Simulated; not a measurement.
# Timings for Mn2Cu2: PBE, MP2 and more

Mn2Cu2 has 4 atoms, and is taken here as neutral and with spin multiplicity 7, which need not be its ground state. A run at the MP2/def2-TZVP level (180 basis functions) took 24 s, on 4 threads of an Intel Xeon at 2.5 GHz, building on an earlier run.

Neighbour distances: Cu–Cu 2.33 Å, Mn–Cu 2.44 Å, Mn–Mn 2.56 Å. Single points, run with an electronic-structure code. Settings: unrestricted; no search from other starts. Hardware for each run: 4 threads of an Intel Xeon at 2.5 GHz.

| Method | Basis | Energy (hartree) | Correlation energy (hartree) | Wall time | Notes |
| --- | --- | --- | --- | --- | --- |
| PBE-D4 | def2-TZVP (180 functions) | −5582.09691 | – | 18 s | started from an earlier run |
| revPBE-D4 | def2-TZVP (180 functions) | −5582.65123 | – | 27 s | started from an earlier run |
| r²SCAN-D4 | def2-TZVP (180 functions) | −5582.96466 | – | 69 s | started from an earlier run |
| HF | STO-3G (72 functions) | −5516.13655 | – | 22 s |  |
| LC-ωPBE | def2-TZVP (180 functions) | −5582.16675 | – | 42 s | started from an earlier run |
| PBE0-D4 | def2-TZVP (180 functions) | −5582.09098 | – | 31 s | started from an earlier run |
| MP2 | def2-TZVP (180 functions) | −5579.03618 | −1.60974 | 24 s | 28 frozen orbitals; started from an earlier run |

No ratio to PBE-D4/def2-TZVP is drawn for the higher levels, because of a start from an earlier run. ⟨S²⟩ of the unrestricted determinant reaches 17.01, against 12.00 for a pure spin state.

The MP2/def2-TZVP run was launched with `dft run in.yaml --threads 4 --pin off --events-out ev --progress --plain --max-ram 4787MiB`.

Times are wall-clock times, each measured once on a host shared with other jobs, which makes it rough. The times of the program are those of a development build of December 2026. Results belong to these settings; their convergence is not shown here.
